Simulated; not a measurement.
# C6H5N3 at 2 levels of theory: results, times and hardware

C6H5N3 (SMILES N#CC=Cn1ccnc1) has 14 atoms, and is taken here as neutral and with spin multiplicity 1. A run at the r²SCAN-D4/def2-SVP level (151 basis functions) needed 2.3 s, on 2 threads of an Intel Xeon 6975P-C (Granite Rapids). Every run below took under ten seconds.

Neighbour distances: C–N 1.15 to 1.38 Å, C–C 1.34 to 1.40 Å, C–H 1.07 to 1.08 Å. Single points, run with an electronic-structure code. Each one ran with 2 threads of an Intel Xeon 6975P-C (Granite Rapids).
- r²SCAN-D4 (def2-SVP, 151 functions; no search from other starts): 2.3 s; energy −395.33622 hartree, HOMO–LUMO gap 3.57 eV
- HF (STO-3G, 50 functions): 0.32 s; energy −388.47128 hartree

No ratio is drawn from the two times, since the runs differ in settings.

The r²SCAN-D4/def2-SVP run was launched with `dft run input.yaml --threads 2 --pin off --max-ram 5220MiB --events-out events.jsonl --progress --plain --runs-dir runs`.

Times are wall-clock times, each measured once on a host shared with other jobs, which makes it rough. The times of the program are those of a development build of December 2026. Unless noted, its times include a search for a lower state from other starts. Results belong to these settings; their convergence is not shown here.
